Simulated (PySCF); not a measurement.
# CH3IPb at 4 levels of theory: results, times and hardware

CH3IPb has 6 atoms, and is taken here as neutral and with spin multiplicity 1. A run at the ωB97X level (81 basis functions) needed 3.7 s in PySCF, on 2 threads of an Arm Neoverse V2, building on an earlier run.

Neighbour distances: Pb–I 2.87 Å, Pb–C 2.33 Å, C–H 1.11 Å. Single points with forces, computed with PySCF 2.14.0. Settings: Pb def2-SVP with ECP60, C def2-SVP, H def2-SVP, I def2-SVP with ECP28 (81 functions); density fitting; started from an earlier run. Hardware for each run: 2 threads of an Arm Neoverse V2.
- PBE: 3.2 s; energy −530.45677 hartree, HOMO–LUMO gap 1.92 eV, dipole 3.46 D
- revPBE: 3.3 s; energy −530.60754 hartree, HOMO–LUMO gap 1.97 eV, dipole 3.54 D
- HF: 1.5 s; energy −528.11449 hartree, HOMO–LUMO gap 8.36 eV, dipole 4.63 D
- ωB97X: 3.7 s; energy −530.56140 hartree, HOMO–LUMO gap 7.41 eV, dipole 4.17 D

No ratio to PBE is drawn for ωB97X, because of a start from an earlier run.

The ωB97X run was launched with `OMP_NUM_THREADS=2 python run.py`.

Each time is the wall time of a single run on a shared host, where other jobs can slow it. Results belong to these settings; their convergence is not shown here.
